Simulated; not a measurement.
# How long does r²SCAN take for C2H6B2FLi?

C2H6B2FLi has 12 atoms, and is taken here as neutral and with spin multiplicity 1. A run at the r²SCAN-D4/def2-SVP level (109 basis functions) needed 1.6 s, on 2 threads of an Intel Xeon at 2.7 GHz.

Neighbour distances include: B–F 1.36 Å, B–C 1.50 to 1.60 Å, Li–C 2.02 Å, Li–B 2.28 to 2.30 Å. Single points, computed with an electronic-structure code. Each run used 2 threads of an Intel Xeon at 2.7 GHz.

| Method | Basis | Energy (hartree) | Wall time | Notes |
| --- | --- | --- | --- | --- |
| r²SCAN-D4 | def2-SVP (109 functions) | −236.65510 | 1.6 s | no search from other starts |
| HF | STO-3G (36 functions) | −232.47198 | 0.23 s |  |

No cost ratio is given, since the runs differ in settings.

The r²SCAN-D4/def2-SVP run was launched with `dft run input.yaml --threads 2 --pin off --max-ram 4350MiB --events-out events.jsonl --progress --plain --runs-dir runs`.

Each time is the wall time of a single run on a host shared with other jobs, which makes it rough. The program was a development build of December 2026, and later builds may differ in speed. Unless noted, its times include a search for a lower state from other starts. The results hold for the settings shown, and need not be converged.
